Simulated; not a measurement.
C11H13ClZr: results and run times by method

C11H13ClZr (SMILES [CH3][Zr]12345678([Cl])([CH]9[CH]1[CH]2[CH]3[CH]94)[CH]1[CH]5[CH]6[CH]7[CH]18) has 26 atoms, and is taken here as neutral and with spin multiplicity 3, which need not be its ground state. A run at the ωB97/def2-SVPD level (385 basis functions) took 26 s, on one NVIDIA H100 GPU and 11 threads of an AMD EPYC 7R13 (Zen 3). Every run below took under a minute.

Neighbour distances: Zr–Cl 2.42 Å, Zr–C 2.27 to 2.54 Å, C–C 1.41 to 1.42 Å, C–H 1.08 to 1.10 Å. Single points, run with an electronic-structure code. Settings: unrestricted; core potential. Hardware for each run: one NVIDIA H100 GPU and 11 threads of an AMD EPYC 7R13 (Zen 3).

Method  Basis                       Energy (hartree)  Dipole (D)  Wall time  Notes
SVWN5   def2-TZVPP (621 functions)  −928.93307        –           26 s
ωB97    def2-SVPD (385 functions)   −933.72069        5.34        26 s       also forces

No cost ratio is given, since the runs differ in settings.

The ωB97/def2-SVPD run was launched with:
    dft run in.yaml --threads 11 --pin off --events-out ev --progress --plain --max-ram 174080MiB --backend cuda --devices 0, --max-vram 75GiB

Each time is the wall time of a single run on a host shared with other jobs, which makes it rough. The program was a development build of December 2026, and later builds may differ in speed. Unless noted, its times include a search for a lower state from other starts. The results hold for the settings shown, and need not be converged.
